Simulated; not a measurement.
# The cost of calculations on CH6FInOSi

CH6FInOSi has 11 atoms, and is taken here as neutral and with spin multiplicity 1. A run at the r²SCAN-D4/def2-SVP level (116 basis functions) needed 1.2 s, on 2 threads of an Intel Xeon 6975P-C (Granite Rapids).

Neighbour distances include: In–C 2.42 Å, Si–O 1.64 Å, C–F 1.49 Å, Si–H 1.46 Å. No bond of normal length joins CH2FIn and SiH4O, which come within 2.00 Å. Single points, run with an electronic-structure code. Each one ran with 2 threads of an Intel Xeon 6975P-C (Granite Rapids).
- r²SCAN-D4 (def2-SVP, 116 functions; no search from other starts; core potential): 1.2 s; energy −696.08457 hartree, HOMO–LUMO gap 3.12 eV
- HF (STO-3G, 57 functions): 0.40 s; energy −6181.18447 hartree

No cost ratio is given, since the runs differ in settings.

The r²SCAN-D4/def2-SVP run was launched with `dft run input.yaml --threads 2 --pin off --max-ram 4350MiB --events-out events.jsonl --progress --plain --runs-dir runs`.

Each time is the wall time of a single run on a shared host, where other jobs can slow it. The program was a development build of December 2026, and later builds may differ in speed. Unless noted, its times include a search for a lower state from other starts. Results belong to these settings; their convergence is not shown here.
